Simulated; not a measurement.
# What PBE and CCSD(T) cost for Ca2Si

Ca2Si has 3 atoms, and is taken here as neutral and with spin multiplicity 1. A run at the CCSD(T)/def2-TZVPPD level (120 basis functions) finished in 7.0 s, on 4 threads of an Arm Neoverse V1, building on an earlier run. Every run below took under ten seconds.

Neighbour distances: Ca–Ca 3.64 Å, Ca–Si 2.75 Å. Single points, run with an electronic-structure code. Hardware for each run: 4 threads of an Arm Neoverse V1.
- PBE-D4 (def2-TZVPD, 115 functions; no search from other starts; started from an earlier run): 1.1 s; energy −1644.00785 hartree, HOMO–LUMO gap 0.19 eV
- r²SCAN-D4 (def2-TZVPD, 115 functions; no search from other starts; started from an earlier run): 3.4 s; energy −1644.47706 hartree, HOMO–LUMO gap 0.32 eV
- PBE0-D4 (def2-TZVPD, 115 functions): 2.9 s; energy −1644.10916 hartree, HOMO–LUMO gap 1.44 eV
- CCSD(T) (def2-TZVPPD, 120 functions; 15 frozen orbitals; no search from other starts; started from an earlier run): 7.0 s; energy −1642.95369 hartree, correlation energy −0.60939 hartree

No ratio to PBE-D4/def2-TZVPD is drawn for r²SCAN-D4/def2-TZVPD, PBE0-D4/def2-TZVPD or CCSD(T)/def2-TZVPPD, because of different settings or a start from an earlier run.

The CCSD(T)/def2-TZVPPD run was launched with `dft run in.yaml --threads 4 --pin off --events-out ev --progress --plain --max-ram 3916MiB`.

Times are wall-clock times, each measured once on a shared host, where other jobs can slow it. The program was a development build of December 2026, and later builds may differ in speed. Unless noted, its times include a search for a lower state from other starts. Results belong to these settings; their convergence is not shown here.
